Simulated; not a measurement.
# YSi24C23 at 2 levels of theory: results, times and hardware

The system is a supercell of composition YSi24C23. A run at the r²SCAN level (48 atoms, 4×3×2 k mesh) finished in 5.3 min, on 4 threads of an Arm Neoverse V2.

Starting cell: 48 atoms, edges of 6.152, 9.228 and 10.096 Å, angles of 90°, 90° and 120°, 10.34 Å³ per atom. Relaxation of the atoms, computed with an electronic-structure code. Further output: populations and field gradients. Settings: plane waves to 420 eV with PAW; a 4×3×2 k mesh; spin-polarised. PBE took 22 min on 4 threads of an Arm Neoverse V1. Result: no gap.

Cell: 48 atoms, edges of 6.152, 9.228 and 10.096 Å, angles of 90°, 90° and 120°, 10.34 Å³ per atom. Its atoms' positions may differ from those above. Single point with forces, stress, populations, fields on a grid and field gradients, computed with an electronic-structure code. Settings: plane waves to 500 eV with PAW; a 4×3×2 k mesh; spin-polarised. r²SCAN took 5.3 min on 4 threads of an Arm Neoverse V2. Result: no gap, pressure 8.8 GPa, largest force 0.301 eV/Å, net moment 0.33 μB.

The r²SCAN run was launched with `dft run input.yaml --threads 4 --pin off --max-ram 10240MiB --backend cpu --events-out ev --progress --plain --runs-dir out`.

Times are wall-clock times, each measured once on a host shared with other jobs, which makes it rough. The program was a development build of December 2026, and later builds may differ in speed. With spin, its times can include a search for a lower state. Some runs may not have reached the lowest state. The results hold for the settings shown, and need not be converged.
